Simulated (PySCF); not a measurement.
# CH8NSi2 at 2 levels of theory: results, times and hardware

CH8NSi2 (SMILES C[SiH2][N-][SiH3]) has 12 atoms, and is taken here with a charge of −1 and with spin multiplicity 1. An NMR calculation at the PBE0/pcSseg-1 level (122 basis functions) finished in 31 s in PySCF, on 1 thread of an Intel Xeon at 2.5 GHz. Every run below took under a minute.

Neighbour distances: Si–N 1.64 to 1.68 Å, Si–C 1.97 Å, Si–H 1.43 to 1.60 Å, C–H 1.21 to 1.32 Å. TDDFT calculation with polarisability, computed with PySCF 2.14.0 (with in-house routines). Settings: def2-SVPD (152 functions); density fitting. CAM-B3LYP (5 singlets and 2 triplets) took 42 s on 1 thread of an Intel Xeon at 2.5 GHz. Result: lowest singlet excitation 4.74 eV, HOMO–LUMO gap 7.39 eV.

The geometry is the same as above. NMR calculation with field gradients, run with PySCF 2.14.0 (with in-house routines). Settings: pcSseg-1 (122 functions); density fitting. PBE0 took 31 s on 1 thread of an Intel Xeon at 2.5 GHz. Result: mean C shielding 135.6 ppm, mean H shielding 26.28 ppm, HOMO–LUMO gap 5.97 eV.

Times are wall-clock times, each measured once on a shared host, where other jobs can slow it. The results hold for the settings shown, and need not be converged.
